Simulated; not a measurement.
# Be6Zn18O24 at 2 levels of theory: results, times and hardware

The system is an interface cell of composition Be6Zn18O24. A run at the HSE06 level (48 atoms, 3×4×1 k mesh) needed 26 s, on one NVIDIA GB200 GPU and 8 threads of an Arm Neoverse V2. Every run below took under a minute.

Cell: 48 atoms, edges of 4.347, 2.693 and 37.201 Å, angles of 90°. Single points with forces, populations and analysis of states, computed with an electronic-structure code. Settings: a 3×4×1 k mesh; no spin polarisation. Each run used one NVIDIA GB200 GPU and 8 threads of an Arm Neoverse V2.

| Method | Basis | Gap (eV) | Largest force (eV/Å) | Wall time |
| --- | --- | --- | --- | --- |
| r²SCAN | PAW, 500 eV | 1.13 | 0.051 | 4.3 s |
| HSE06 | PAW, 420 eV | 2.28 | 0.101 | 26 s |

No cost ratio is given, since the runs differ in settings.

The HSE06 run was launched with `dft run in.yaml --threads 8 --pin off --max-ram 118750MiB --runs-dir r --events-out ev --progress --plain --backend cuda --devices 0, --max-vram 170GiB`.

Each time is the wall time of a single run on a host shared with other jobs, which makes it rough. Other jobs may have used the GPU too. The program was a development build of December 2026, and later builds may differ in speed. Gaps lie between the cell's highest filled and lowest empty level on the k mesh. The results hold for the settings shown, and need not be converged.
